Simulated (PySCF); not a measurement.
How long does CAM-B3LYP take for TlH4O2?

TlH4O2 has 7 atoms, and is taken here with a charge of +3 and with spin multiplicity 1. A run at the CAM-B3LYP level (74 basis functions) finished in 3.3 s in PySCF, on 2 threads of an AMD EPYC 9R14 (Zen 4), building on an earlier run. Every run below took under ten seconds.

Neighbour distances: Tl–O 2.08 to 2.09 Å, O–H 1.01 Å. Single points with forces, run with PySCF 2.14.0. Settings: Tl def2-SVP with ECP60, O def2-SVP, H def2-SVP (74 functions); density fitting; started from an earlier run. Each run used 2 threads of an AMD EPYC 9R14 (Zen 4).

Method     Energy (hartree)  HOMO–LUMO gap (eV)  Wall time
HF         −321.99765        13.98               1.0 s
CAM-B3LYP  −323.62753        7.81                3.3 s

No ratio is drawn from the two times, because of a start from an earlier run.

The CAM-B3LYP run was launched with:
    OMP_NUM_THREADS=2 python run.py

Times are wall-clock times, each measured once on a shared host, where other jobs can slow it. Results belong to these settings; their convergence is not shown here.
